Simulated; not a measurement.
# MgHTeBr at 6 levels of theory: results, times and hardware

MgHTeBr (SMILES [Br][Mg][TeH]) has 4 atoms, and is taken here as neutral and with spin multiplicity 1. A run at the CCSD(T)/def2-TZVPP level (144 basis functions) finished in 64 s, on 2 threads of an Arm Neoverse V2. Every run below took under five minutes.

Neighbour distances: Mg–Te 2.61 Å, Mg–Br 2.33 Å, Te–H 1.66 Å. Single points, run with an electronic-structure code. Settings: def2-TZVPP (144 functions); core potential. Each run used 2 threads of an Arm Neoverse V2.
- PBE-D4: 1.8 s; energy −3042.45901 hartree
- r²SCAN-D4: 4.6 s; energy −3043.04409 hartree
- B3LYP-D4: 2.9 s; energy −3043.12327 hartree
- PBE0-D4: 3.0 s; energy −3042.58892 hartree, HOMO–LUMO gap 4.99 eV
- ωB97M-V: 11 s; energy −3042.79310 hartree
- CCSD(T) (14 frozen orbitals): 64 s; energy −3040.68680 hartree, correlation energy −0.94422 hartree

At the same numerical settings on the same kind of machine, r²SCAN-D4 took about 2.6 times as long as PBE-D4, ωB97M-V about 6.3 times and CCSD(T) about 37 times.

The CCSD(T) run was launched with `dft run in.yaml --threads 2 --pin off --events-out ev --progress --plain --max-ram 4352MiB`.

Each time is the wall time of a single run on a shared host, where other jobs can slow it. The times of the program are those of a development build of December 2026. Unless noted, its times include a search for a lower state from other starts. Results belong to these settings; their convergence is not shown here.
